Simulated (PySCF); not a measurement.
# What PBE and PBE0 cost for C6H9N3

C6H9N3 (SMILES CCc1cnnc(C)n1) has 18 atoms, and is taken here as neutral and with spin multiplicity 1. An NMR calculation at the PBE0/pcSseg-1 level (198 basis functions) finished in 48 s in PySCF, on 1 thread of an Arm Neoverse N1. Every run below took under five minutes.

Neighbour distances: N–N 1.31 Å, C–N 1.32 to 1.34 Å, C–C 1.40 to 1.52 Å, C–H 1.09 to 1.10 Å. NMR calculations, run with PySCF 2.14.0 (with in-house routines). Settings: pcSseg-1 (198 functions); density fitting. Hardware for each run: 1 thread of an Arm Neoverse N1.

| Method | Mean C shielding (ppm) | Mean H shielding (ppm) | HOMO–LUMO gap (eV) | Wall time | Notes |
| --- | --- | --- | --- | --- | --- |
| PBE | 87.5 | 28.19 | 2.27 | 66 s |  |
| PBE0 | 89.6 | 28.13 | 4.99 | 48 s | continuum solvent, dichloromethane |

No ratio is drawn from the two times, since the runs differ in settings.

Times are wall-clock times, each measured once on a host shared with other jobs, which makes it rough. Results belong to these settings; their convergence is not shown here.
